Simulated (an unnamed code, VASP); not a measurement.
# Timings for NbAsO5: r²SCAN

The system is a crystal of composition NbAsO5. A relaxation of cell and atoms at the r²SCAN+rVV10 level (7 atoms, 8×8×4 k mesh) finished in 25 min in VASP, with 1 MPI rank on an AMD EPYC (Zen 5).

Starting cell: 7 atoms, space group P4/mmm, edges of 3.356, 3.356 and 5.326 Å, angles of 90°, 8.57 Å³ per atom. Relaxation of cell and atoms, run with VASP 6.6.1. Settings: plane waves to 660 eV with PAW (As, Nb_sv, O); an 8×8×4 k mesh; no spin polarisation. r²SCAN+rVV10 took 25 min with 1 MPI rank on an AMD EPYC (Zen 5). Result: relaxed volume 8.51 Å³/atom, no gap.

The time of r²SCAN+rVV10 includes a first relaxation with PBE, which took 5.8 min.

Starting cell: 7 atoms, space group P4/mmm, edges of 3.456, 3.456 and 6.118 Å, angles of 90°, 10.44 Å³ per atom. Relaxation of cell and atoms, computed with the unnamed code. Settings: plane waves to 420 eV with PAW; a 6×6×4 k mesh; no spin polarisation; PBEsol. Result: relaxed volume 8.57 Å³/atom, no gap.

Each step of the r²SCAN+rVV10 run was launched with `mpirun -np 1 vasp_std > vasp.out`.

Times are wall-clock times, each measured once on a shared host, where other jobs can slow it. The unnamed code was a development build of December 2026. The results hold for the settings shown, and need not be converged.
